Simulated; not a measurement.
# Timings for C3H7BO2: BLYP, r²SCAN50 and more

C3H7BO2 has 13 atoms, and is taken here with a charge of −1 and with spin multiplicity 2. A run at the r²SCAN50-D4/6-31++G** level (150 basis functions) finished in 18 s, on 4 threads of an Arm Neoverse V2. Every run below took under five minutes.

Neighbour distances include: C–O 1.40 Å, B–O 1.35 Å, C–C 1.56 to 1.57 Å, B–C 1.57 to 1.58 Å. Single points with forces, computed with an electronic-structure code. Hardware for each run: 4 threads of an Arm Neoverse V2.

| Method | Basis | Energy (hartree) | Wall time | Notes |
| --- | --- | --- | --- | --- |
| BLYP-D3(BJ)-ATM | def2-TZVPD (291 functions) | −293.86177 | 28 s | restricted open-shell |
| r²SCAN50-D4 | 6-31++G** (150 functions) | −293.62725 | 18 s | unrestricted; density fitting |
| ωB97M-V | 6-31G* (98 functions) | −293.61199 | 70 s | unrestricted |

No ratio to BLYP-D3(BJ)-ATM/def2-TZVPD is drawn for r²SCAN50-D4/6-31++G** or ωB97M-V/6-31G*, since the runs differ in settings.

The r²SCAN50-D4/6-31++G** run was launched with `dft run in.yaml --threads 4 --pin off --events-out ev --progress --plain --max-ram 10444MiB`.

Each time is the wall time of a single run on a host shared with other jobs, which makes it rough. The times of the program are those of a development build of December 2026. Unless noted, its times include a search for a lower state from other starts. The results hold for the settings shown, and need not be converged.
